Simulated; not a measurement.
# Timings for C23: PBE, RPA@PBE and more

C23 has 23 atoms, and is taken here with a charge of −1 and with spin multiplicity 2. A run at the RPA@PBE/def2-SVP level (322 basis functions) finished in 6.0 s, on one NVIDIA H100 GPU and 2 threads of an AMD EPYC 7R13 (Zen 3), building on an earlier run. Every run below took under a minute.

Neighbour distances: C–C 1.23 to 1.81 Å. Single points, run with an electronic-structure code. Settings: unrestricted; no search from other starts; started from an earlier run. Each one ran with one NVIDIA H100 GPU and 2 threads of an AMD EPYC 7R13 (Zen 3).

| Method | Basis | Energy (hartree) | Correlation energy (hartree) | Wall time | Notes |
| --- | --- | --- | --- | --- | --- |
| PBE-D4 | def2-SVP (322 functions) | −874.10283 | – | 4.6 s |  |
| r²SCAN-D4 | def2-TZVP (713 functions) | −875.55122 | – | 14 s | density fitting |
| B3LYP-D4 | def2-TZVP (713 functions) | −876.06530 | – | 13 s | density fitting |
| PBE0-D4 | def2-SVP (322 functions) | −874.06301 | – | 6.0 s |  |
| MP2 | def2-SVP (322 functions) | −872.04762 | −2.49211 | 4.8 s | 23 frozen orbitals |
| RPA@PBE | def2-SVP (322 functions) | −873.54994 | −4.35232 | 6.0 s | 23 frozen orbitals |

No ratio to PBE-D4/def2-SVP is drawn for the higher levels, because of different settings or a start from an earlier run. ⟨S²⟩ of the unrestricted determinant reaches 6.31, against 0.75 for a pure spin state.

The RPA@PBE/def2-SVP run was launched with `dft run in.yaml --threads 2 --pin off --events-out ev --progress --plain --max-ram 22528MiB --backend cuda --devices 0, --max-vram 18GiB`.

Each time is the wall time of a single run on a shared host, where other jobs can slow it. Other jobs may have used the GPU too. The program was a development build of December 2026, and later builds may differ in speed. The results hold for the settings shown, and need not be converged.
